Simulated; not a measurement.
# The cost of calculations on Si2NH6

Si2NH6 has 9 atoms, and is taken here with a charge of +1 and with spin multiplicity 1. A run at the CCSD(T)/cc-pVDZ level (80 basis functions) finished in 14 s, on 1 thread of an Arm Neoverse V1.

Neighbour distances: Si–N 1.72 Å, Si–H 1.49 Å. Single points, run with an electronic-structure code. Settings: cc-pVDZ (80 functions). Hardware for each run: 1 thread of an Arm Neoverse V1.

| Method | Energy (hartree) | Correlation energy (hartree) | HOMO–LUMO gap (eV) | Wall time | Notes |
| --- | --- | --- | --- | --- | --- |
| BLYP | −636.88830 | – | – | 8.1 s |  |
| PBE | −636.53816 | – | – | 8.7 s |  |
| r²SCAN | −636.82181 | – | – | 15 s |  |
| HF | −635.38979 | – | 9.50 | 3.3 s |  |
| B3LYP | −636.95313 | – | 1.49 | 9.0 s |  |
| CAM-B3LYP | −636.87562 | – | 4.36 | 11 s |  |
| ωB97M-V | −636.81668 | – | 6.20 | 1.8 min |  |
| B2PLYP | −636.58390 | – | – | 18 s | 11 frozen orbitals |
| MP2 | −635.71912 | −0.32933 | – | 5.7 s | 11 frozen orbitals |
| RPA@PBE0 | −635.96197 | −0.61527 | – | 17 s | 11 frozen orbitals |
| CCSD(T) | −635.80803 | −0.41823 | – | 14 s | 11 frozen orbitals |

No ratio to PBE is drawn for the higher levels, because of different settings or searches for a lower state. MP2 gives 79 % of the correlation energy of CCSD(T). The T1 diagnostic reaches 0.048, so coupled cluster is less dependable here than usual.

The CCSD(T) run was launched with `dft run run.yaml --threads 1 --pin off --max-ram 2610MiB --events-out events.jsonl --progress --plain --runs-dir runs`.

Times are wall-clock times, each measured once on a host shared with other jobs, which makes it rough. The program was a development build of December 2026, and later builds may differ in speed. Unless noted, its times include a search for a lower state from other starts. The results hold for the settings shown, and need not be converged.
